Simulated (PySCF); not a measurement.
# Timings for C10H12O: KT3, PBE0 and more

C10H12O (SMILES CCCC(=O)c1ccccc1) has 23 atoms, and is taken here as neutral and with spin multiplicity 1. An NMR calculation at the PBE0/pcSseg-1 level (247 basis functions) finished in 88 s in PySCF, on 1 thread of an Intel Xeon Platinum 8488C (Sapphire Rapids). Every run below took under five minutes.

Neighbour distances: C–O 1.21 Å, C–C 1.39 to 1.52 Å, C–H 1.09 to 1.11 Å. NMR calculations, run with PySCF 2.14.0 (with in-house routines). Settings: pcSseg-1 (247 functions); density fitting.

| Method | Mean C shielding (ppm) | Mean H shielding (ppm) | HOMO–LUMO gap (eV) | Wall time | Hardware | Notes |
| --- | --- | --- | --- | --- | --- | --- |
| KT3 | 81.8 | 27.17 | 3.42 | 36 s | 2 threads, Intel Xeon Platinum 8581C (Emerald Rapids) |  |
| PBE0 | 74.6 | 26.85 | 5.83 | 88 s | 1 thread, Intel Xeon Platinum 8488C (Sapphire Rapids) | continuum solvent, tetrahydrofuran |
| WP04 | 62.1 | 27.34 | 4.78 | 1.7 min | 1 thread, Intel Xeon Platinum 8488C (Sapphire Rapids) | continuum solvent, chloroform |
| ωB97X-D | 74.0 | 26.99 | 9.40 | 2.1 min | 1 thread, Intel Xeon Platinum 8488C (Sapphire Rapids) | continuum solvent, chloroform |

No ratio to KT3 is drawn for PBE0, WP04 or ωB97X-D, since the runs differ in hardware and settings.

Times are wall-clock times, each measured once on a shared host, where other jobs can slow it. Results belong to these settings; their convergence is not shown here.
